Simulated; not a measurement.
# Timings for InH3SO2: r²SCAN and PBE0

InH3SO2 (SMILES [OH][In]([OH])[SH]) has 7 atoms, and is taken here as neutral and with spin multiplicity 3, which need not be its ground state. A run at the PBE0/def2-TZVPD level (209 basis functions) finished in 22 s, on 2 threads of an Intel Xeon 6975P-C (Granite Rapids).

Neighbour distances: In–S 2.39 Å, In–O 1.99 Å, S–H 1.35 Å, O–H 0.96 Å. Single point, run with an electronic-structure code. Settings: def2-TZVPD (209 functions); unrestricted; core potential. PBE0 took 22 s on 2 threads of an Intel Xeon 6975P-C (Granite Rapids). Result: energy −740.27402 hartree.

Another geometry was used too. Neighbour distances: In–S 2.40 Å, In–O 1.94 to 1.95 Å, S–H 1.32 Å, O–H 0.96 Å. Single point, run with an electronic-structure code. Settings: def2-SVP (87 functions); unrestricted; no search from other starts; core potential. r²SCAN-D4 took 2.2 s on 2 threads of an Intel Xeon 6975P-C (Granite Rapids). Result: energy −740.19771 hartree.

The PBE0/def2-TZVPD run was launched with `dft run input.yaml --threads 2 --pin off --max-ram 5220MiB --events-out events.jsonl --progress --plain --runs-dir runs`.

Times are wall-clock times, each measured once on a host shared with other jobs, which makes it rough. The program was a development build of December 2026, and later builds may differ in speed. Unless noted, its times include a search for a lower state from other starts. The results hold for the settings shown, and need not be converged.
